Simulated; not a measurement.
# Timings for Cd32Te31Cl: PBEsol and HSE06

The system is a supercell of composition Cd32Te31Cl with a charge of −1 per cell. A run at the HSE06 level (64 atoms, 1×1×1 shifted k mesh) took 1.9 min, on one NVIDIA GB300 GPU and 8 threads of an Arm Neoverse V2. Every run below took under five minutes.

Cell: 64 atoms, edges of 12.979 Å, angles of 90°, 34.16 Å³ per atom. Single point with forces, populations and analysis of states, run with an electronic-structure code. Settings: plane waves to 420 eV with PAW; a 1×1×1 shifted k mesh; no spin polarisation; symmetry off. HSE06 took 1.9 min on one NVIDIA GB300 GPU and 8 threads of an Arm Neoverse V2. Result: largest force 0.081 eV/Å.

At one k point in this cell, the results of HSE06 may be off.

Starting cell: 64 atoms, edges of 12.979 Å, angles of 90°, 34.16 Å³ per atom. Its atoms' positions may differ from those above. Relaxation of the atoms, computed with an electronic-structure code. Further output: populations. Settings: plane waves to 420 eV with PAW; a 1×1×1 shifted k mesh; no spin polarisation; symmetry off. PBEsol took 13 s on one NVIDIA GB300 GPU and 8 threads of an Arm Neoverse V2. Result: gap 0.33 eV.

The HSE06 run was launched with `dft run in.yaml --threads 8 --pin off --max-ram 118750MiB --runs-dir r --events-out ev --progress --plain --backend cuda --devices 0,`.

Times are wall-clock times, each measured once on a shared host, where other jobs can slow it. Other jobs may have used the GPU too. The program was a development build of December 2026, and later builds may differ in speed. Gaps lie between the cell's highest filled and lowest empty level on the k mesh. The results hold for the settings shown, and need not be converged.
